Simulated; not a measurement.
# C2H3FN2 at 11 levels of theory: results, times and hardware

C2H3FN2 (SMILES N=CN=CF) has 8 atoms, and is taken here as neutral and with spin multiplicity 1. A run at the CCSD(T)/def2-TZVPP level (197 basis functions) finished in 93 s, on 2 threads of an Arm Neoverse V1.

Neighbour distances: C–F 1.34 Å, C–N 1.25 to 1.41 Å, N–H 1.02 Å, C–H 1.09 Å. Single points, run with an electronic-structure code. Hardware for each run: 2 threads of an Arm Neoverse V1.

| Method | Basis | Energy (hartree) | Correlation energy (hartree) | HOMO–LUMO gap (eV) | Dipole (D) | Wall time | Notes |
| --- | --- | --- | --- | --- | --- | --- | --- |
| LDA | def2-TZVPP (197 functions) | −285.21792 | – | 3.75 | – | 1.1 s |  |
| BLYP-D4 | def2-TZVPP (197 functions) | −287.39868 | – | 3.96 | – | 2.0 s |  |
| B97M-V | def2-TZVPP (197 functions) | −287.39163 | – | 4.78 | – | 9.0 s |  |
| r²SCAN-D4 | def2-TZVPP (197 functions) | −287.29944 | – | 4.45 | 2.70 | 4.5 s | also forces |
| HSE06-D4 | def2-TZVPP (197 functions) | −287.12010 | – | 5.79 | – | 3.0 s |  |
| LC-ωPBE | def2-TZVPP (197 functions) | −287.25721 | – | 11.76 | – | 2.4 s |  |
| PBE0-D4 | def2-TZVPP (197 functions) | −287.13376 | – | 6.58 | – | 2.8 s |  |
| B2PLYP | def2-TZVPP (197 functions) | −287.24250 | – | – | – | 5.5 s | 5 frozen orbitals |
| MP2 | def2-QZVPP (375 functions) | −286.94050 | −1.02804 | – | – | 22 s | 5 frozen orbitals |
| RPA@PBE | def2-TZVPP (197 functions) | −287.32484 | −1.48423 | – | – | 5.5 s | 5 frozen orbitals |
| CCSD(T) | def2-TZVPP (197 functions) | −286.91504 | −1.01505 | – | – | 93 s | 5 frozen orbitals |

At the same numerical settings on the same kind of machine, B2PLYP/def2-TZVPP took about 4.8 times as long as LDA/def2-TZVPP, RPA@PBE/def2-TZVPP about 4.8 times and CCSD(T)/def2-TZVPP about 81 times. No ratio to LDA/def2-TZVPP is drawn for r²SCAN-D4/def2-TZVPP or MP2/def2-QZVPP, since the runs differ in settings.

The CCSD(T)/def2-TZVPP run was launched with `dft run in.yaml --threads 2 --pin off --events-out ev --progress --plain --max-ram 4352MiB`.

Each time is the wall time of a single run on a host shared with other jobs, which makes it rough. The program was a development build of December 2026, and later builds may differ in speed. Unless noted, its times include a search for a lower state from other starts. The results hold for the settings shown, and need not be converged.
